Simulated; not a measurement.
The cost of calculations on Si32C32F

The system is a supercell of composition Si32C32F. A run at the HSE06 level (65 atoms, 1×1×1 shifted k mesh) finished in 6.3 min, on 8 threads of an Arm Neoverse V1.

Cell: 65 atoms, edges of 8.714 Å, angles of 90°, 10.18 Å³ per atom. Single point with forces, populations, fields on a grid and analysis of states, run with an electronic-structure code. Settings: plane waves to 420 eV with PAW; a 1×1×1 shifted k mesh; spin-polarised; symmetry off. HSE06 took 6.3 min on 8 threads of an Arm Neoverse V1. Result: gap 0.39 eV, largest force 0.241 eV/Å, net moment 1.00 μB.

At one k point in this cell, the results of HSE06 may be off.

Starting cell: 65 atoms, edges of 8.714 Å, angles of 90°, 10.18 Å³ per atom. Its atoms' positions may differ from those above. Relaxation of the atoms, run with an electronic-structure code. Further output: populations. Settings: plane waves to 420 eV with PAW; a 1×1×1 shifted k mesh; spin-polarised; symmetry off. PBEsol took 80 s on 8 threads of an Intel Xeon Platinum 8259CL (Cascade Lake). Result: gap 0.25 eV, net moment 1.00 μB.

The HSE06 run was launched with:
    dft run in.yaml --threads 8 --pin off --max-ram 13300MiB --runs-dir r --events-out ev --progress --plain

Each time is the wall time of a single run on a host shared with other jobs, which makes it rough. The times of the program are those of a development build of December 2026. With spin, its times can include a search for a lower state. Gaps lie between the cell's highest filled and lowest empty level on the k mesh. The 1×1×1 mesh is coarse, and a denser one would cost more. The results hold for the settings shown, and need not be converged.
